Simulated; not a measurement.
# Si11C12Sb at 2 levels of theory: results, times and hardware

The system is a supercell of composition Si11C12Sb with a charge of +1 per cell. A run at the HSE06 level (24 atoms, 1×1×1 shifted k mesh) finished in 4.9 s, on one NVIDIA H100 GPU and 4 threads of an AMD EPYC 7R13 (Zen 3).

Cell: 24 atoms, edges of 6.162, 6.162 and 9.242 Å, angles of 60°, 10.34 Å³ per atom. Single points with forces, populations and analysis of states, run with an electronic-structure code. Settings: a 1×1×1 shifted k mesh; no spin polarisation; symmetry off.

| Method | Basis | Gap (eV) | Largest force (eV/Å) | Wall time | Hardware |
| --- | --- | --- | --- | --- | --- |
| r²SCAN | PAW, 500 eV | 2.58 | 0.107 | 5.2 s | 4 threads, AMD EPYC 7R13 (Zen 3) |
| HSE06 | PAW, 420 eV | – | 0.147 | 4.9 s | 1 × NVIDIA H100 + 4 threads, AMD EPYC 7R13 (Zen 3) |

No cost ratio is given, since the runs differ in hardware and settings. At one k point in this cell, the results of HSE06 may be off.

The HSE06 run was launched with `dft run in.yaml --threads 4 --pin off --max-ram 38950MiB --runs-dir r --events-out ev --progress --plain --backend cuda --devices 0, --max-vram 37GiB`.

Times are wall-clock times, each measured once on a host shared with other jobs, which makes it rough. Other jobs may have used the GPU too. The program was a development build of December 2026, and later builds may differ in speed. Gaps lie between the cell's highest filled and lowest empty level on the k mesh. The 1×1×1 mesh is coarse, and a denser one would cost more. Results belong to these settings; their convergence is not shown here.
